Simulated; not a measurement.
# CHBSi: results and run times by method

CHBSi has 4 atoms, and is taken here as neutral and with spin multiplicity 1. A run at the B2PLYP/def2-QZVPP level (214 basis functions) finished in 78 s, on 1 thread of an Arm Neoverse N1.

Neighbour distances: Si–C 1.74 Å, B–Si 2.02 Å, B–C 1.47 Å, C–H 1.08 Å. Single points, computed with an electronic-structure code.

| Method | Basis | Energy (hartree) | Correlation energy (hartree) | Wall time | Hardware | Notes |
| --- | --- | --- | --- | --- | --- | --- |
| BLYP | def2-QZVPP (214 functions) | −352.90646 | – | 43 s | 1 thread, Arm Neoverse N1 | unrestricted |
| PBE | def2-QZVPP (214 functions) | −352.68775 | – | 47 s | 1 thread, Arm Neoverse N1 | unrestricted |
| B97M-V | def2-QZVPP (214 functions) | −352.86280 | – | 2.2 min | 1 thread, Arm Neoverse N1 | unrestricted |
| r²SCAN | def2-QZVPP (214 functions) | −352.85729 | – | 85 s | 1 thread, Arm Neoverse N1 | unrestricted |
| HF | def2-QZVPP (214 functions) | −351.95201 | – | 44 s | 1 thread, Arm Neoverse N1 | unrestricted |
| B3LYP | def2-QZVPP (214 functions) | −352.94664 | – | 51 s | 1 thread, Arm Neoverse N1 | unrestricted |
| PBE0 | def2-QZVPP (214 functions) | −352.71605 | – | 51 s | 1 thread, Arm Neoverse N1 | unrestricted |
| ωB97M-V | def2-QZVPP (214 functions) | −352.87843 | – | 2.7 min | 1 thread, Arm Neoverse N1 | unrestricted |
| B2PLYP | def2-QZVPP (214 functions) | −352.74523 | – | 78 s | 1 thread, Arm Neoverse N1 | 7 frozen orbitals; unrestricted |
| MP2 | 6-31G (33 functions) | −352.00164 | −0.16846 | 0.69 s | 1 thread, Arm Neoverse V2 | 7 frozen orbitals; unrestricted |
| RPA@PBE | cc-pVDZ (51 functions) | −352.35416 | −0.46623 | 6.5 s | 1 thread, Arm Neoverse V2 | 7 frozen orbitals; unrestricted |
| MRCISD+Q(8,8) | cc-pVDZ (51 functions) | −352.22029 | – | 16 s | 1 thread, Arm Neoverse V2 | frozen core |
| CCSD(T) | cc-pVDZ (51 functions) | −352.22016 | −0.30463 | 14 s | 1 thread, Arm Neoverse V2 | 7 frozen orbitals; unrestricted; also forces |
| CCSDT(Q) | cc-pVDZ (51 functions) | −352.22448 | −0.32996 | 13 s | 1 thread, Arm Neoverse V2 | 7 frozen orbitals |

On like hardware and at like settings, CCSDT(Q)/cc-pVDZ took about 0.78 times as long as MRCISD+Q(8,8)/cc-pVDZ. A ratio under one can come from fewer iterations or a quieter host. No ratio to MRCISD+Q(8,8)/cc-pVDZ is drawn for CCSD(T)/cc-pVDZ, since the runs differ in settings. ⟨S²⟩ of the unrestricted determinant reaches 0.86, against 0.00 for a pure spin state. The T1 diagnostic reaches 0.061, so coupled cluster is less dependable here than usual.

The B2PLYP/def2-QZVPP run was launched with `dft run in.yaml --threads 1 --pin off --events-out ev --progress --plain --max-ram 2393MiB`.

Each time is the wall time of a single run on a shared host, where other jobs can slow it. The program was a development build of December 2026, and later builds may differ in speed. Unless noted, its times include a search for a lower state from other starts. The results hold for the settings shown, and need not be converged.
